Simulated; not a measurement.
# CH3AlFLiO: results and run times by method

CH3AlFLiO has 8 atoms, and is taken here as neutral and with spin multiplicity 1. A run at the r²SCAN-D4/def2-SVP level (84 basis functions) needed 1.3 s, on 2 threads of an Arm Neoverse V2. Every run below took under ten seconds.

Neighbour distances include: Al–F 1.87 Å, Al–O 1.67 Å, Li–Al 2.47 Å, C–O 1.40 Å. Single points, run with an electronic-structure code. Hardware for each run: 2 threads of an Arm Neoverse V2.

| Method | Basis | Energy (hartree) | Wall time | Notes |
| --- | --- | --- | --- | --- |
| r²SCAN-D4 | def2-SVP (84 functions) | −464.62198 | 1.3 s | no search from other starts |
| HF | STO-3G (32 functions) | −457.39668 | 0.14 s |  |

No ratio is drawn from the two times, since the runs differ in settings.

The r²SCAN-D4/def2-SVP run was launched with `dft run input.yaml --threads 2 --pin off --max-ram 4350MiB --events-out events.jsonl --progress --plain --runs-dir runs`.

Each time is the wall time of a single run on a shared host, where other jobs can slow it. The times of the program are those of a development build of December 2026. Unless noted, its times include a search for a lower state from other starts. Results belong to these settings; their convergence is not shown here.
